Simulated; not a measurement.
# How long does HSE06 take for Cs8AgPb8Br24?

The system is a supercell of composition Cs8AgPb8Br24. A run at the HSE06 level (41 atoms, 1×1×1 shifted k mesh) took 50 s, on one NVIDIA GB300 GPU and 8 threads of an Arm Neoverse V2. Every run below took under five minutes.

Cell: 41 atoms, edges of 11.763 Å, angles of 90°, 39.70 Å³ per atom. Single point with forces, populations and analysis of states, computed with an electronic-structure code. Settings: plane waves to 420 eV with PAW; a 1×1×1 shifted k mesh; spin-polarised; symmetry off. HSE06 took 50 s on one NVIDIA GB300 GPU and 8 threads of an Arm Neoverse V2. Result: largest force 0.142 eV/Å.

At one k point in this cell, the results of HSE06 may be off.

Starting cell: 41 atoms, edges of 11.763 Å, angles of 90°, 39.70 Å³ per atom. Its atoms' positions may differ from those above. Relaxation of the atoms, run with an electronic-structure code. Further output: populations. Settings: plane waves to 420 eV with PAW; a 1×1×1 shifted k mesh; spin-polarised; symmetry off. PBEsol took 68 s on one NVIDIA GB300 GPU and 8 threads of an Arm Neoverse V2. Result: gap 0.48 eV, net moment 1.00 μB.

The HSE06 run was launched with `dft run in.yaml --threads 8 --pin off --max-ram 118750MiB --runs-dir r --events-out ev --progress --plain --backend cuda --devices 0,`.

Each time is the wall time of a single run on a host shared with other jobs, which makes it rough. Other jobs may have used the GPU too. The times of the program are those of a development build of December 2026. With spin, its times can include a search for a lower state. Gaps lie between the cell's highest filled and lowest empty level on the k mesh. The results hold for the settings shown, and need not be converged.
